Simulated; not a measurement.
C4H9BrO: results and run times by method

C4H9BrO (SMILES COCCCBr) has 15 atoms, and is taken here as neutral and with spin multiplicity 1. A run at the CCSD(T)/def2-SVP level (147 basis functions) needed 21 s, on 2 threads of an AMD EPYC 9R45 (Zen 5).

Neighbour distances: C–Br 1.96 Å, C–O 1.41 Å, C–C 1.52 to 1.53 Å, C–H 1.10 to 1.12 Å. Single points, run with an electronic-structure code. Hardware for each run: 2 threads of an AMD EPYC 9R45 (Zen 5).

Method   Basis                       Energy (hartree)  Correlation energy (hartree)  Wall time  Notes
MP2      def2-TZVPP (329 functions)  −2805.27726       −1.21100                      6.3 s      14 frozen orbitals
CCSD(T)  def2-SVP (147 functions)    −2804.56258       −1.07503                      21 s       14 frozen orbitals

No ratio is drawn from the two times, since the runs differ in settings.

Another geometry was used too. Neighbour distances: C–Br 1.95 Å, C–O 1.40 to 1.41 Å, C–C 1.52 Å, C–H 1.09 to 1.10 Å. Single point, computed with an electronic-structure code. Settings: def2-SVP (147 functions); no search from other starts. r²SCAN-D4 took 1.9 s on 4 threads of an Arm Neoverse V1. Result: energy −2806.57937 hartree.

The CCSD(T)/def2-SVP run was launched with:
    dft run input.yaml --threads 2 --pin off --max-ram 5220MiB --events-out events.jsonl --progress --plain --runs-dir runs

Each time is the wall time of a single run on a host shared with other jobs, which makes it rough. The program was a development build of December 2026, and later builds may differ in speed. Unless noted, its times include a search for a lower state from other starts. Results belong to these settings; their convergence is not shown here.
